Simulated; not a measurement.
# What r²SCAN and CCSD(T) cost for C3H9BOSi

C3H9BOSi (SMILES BC1OCC1[SiH3]) has 15 atoms, and is taken here as neutral and with spin multiplicity 1. A run at the CCSD(T)/def2-SVP level (133 basis functions) finished in 9.6 s, on 2 threads of an Intel Xeon 6975P-C (Granite Rapids). Every run below took under ten seconds.

Neighbour distances include: Si–C 1.89 Å, C–O 1.42 to 1.43 Å, C–C 1.54 to 1.58 Å, B–C 1.53 Å. Single points, run with an electronic-structure code. Each one ran with 2 threads of an Intel Xeon 6975P-C (Granite Rapids).

| Method | Basis | Energy (hartree) | Correlation energy (hartree) | Wall time | Notes |
| --- | --- | --- | --- | --- | --- |
| MP2 | def2-TZVPP (323 functions) | −508.30326 | −0.96909 | 7.8 s | 10 frozen orbitals |
| CCSD(T) | def2-SVP (133 functions) | −507.86322 | −0.87882 | 9.6 s | 10 frozen orbitals |

No ratio is drawn from the two times, since the runs differ in settings.

Another geometry was used too. Neighbour distances include: Si–C 1.90 Å, C–O 1.42 to 1.45 Å, C–C 1.53 to 1.55 Å, B–C 1.56 Å. Single point, run with an electronic-structure code. Settings: def2-SVP (133 functions); no search from other starts. r²SCAN-D4 took 1.6 s on 2 threads of an Intel Xeon 6975P-C (Granite Rapids). Result: energy −508.79830 hartree, HOMO–LUMO gap 3.30 eV.

The CCSD(T)/def2-SVP run was launched with `dft run input.yaml --threads 2 --pin off --max-ram 5220MiB --events-out events.jsonl --progress --plain --runs-dir runs`.

Each time is the wall time of a single run on a host shared with other jobs, which makes it rough. The program was a development build of December 2026, and later builds may differ in speed. Unless noted, its times include a search for a lower state from other starts. The results hold for the settings shown, and need not be converged.
